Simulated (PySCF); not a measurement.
# Si3S3F6: results and run times by method

Si3S3F6 has 12 atoms, and is taken here as neutral and with spin multiplicity 1. An NMR calculation at the B3LYP/pcSseg-1 level (246 basis functions) needed 44 s in PySCF, on 2 threads of an Intel Xeon Platinum 8259CL (Cascade Lake).

Neighbour distances: Si–S 2.12 Å, Si–F 1.60 Å. NMR calculations, run with PySCF 2.14.0 (with in-house routines). Settings: pcSseg-1 (246 functions); density fitting. Each run used 2 threads of an Intel Xeon Platinum 8259CL (Cascade Lake).

| Method | HOMO–LUMO gap (eV) | Wall time | Notes |
| --- | --- | --- | --- |
| B3LYP | 7.18 | 44 s |  |
| PBE0 | 7.64 | 58 s | also field gradients and fields on a grid |

No cost ratio is given, since the runs differ in settings.

Each time is the wall time of a single run on a shared host, where other jobs can slow it. The results hold for the settings shown, and need not be converged.
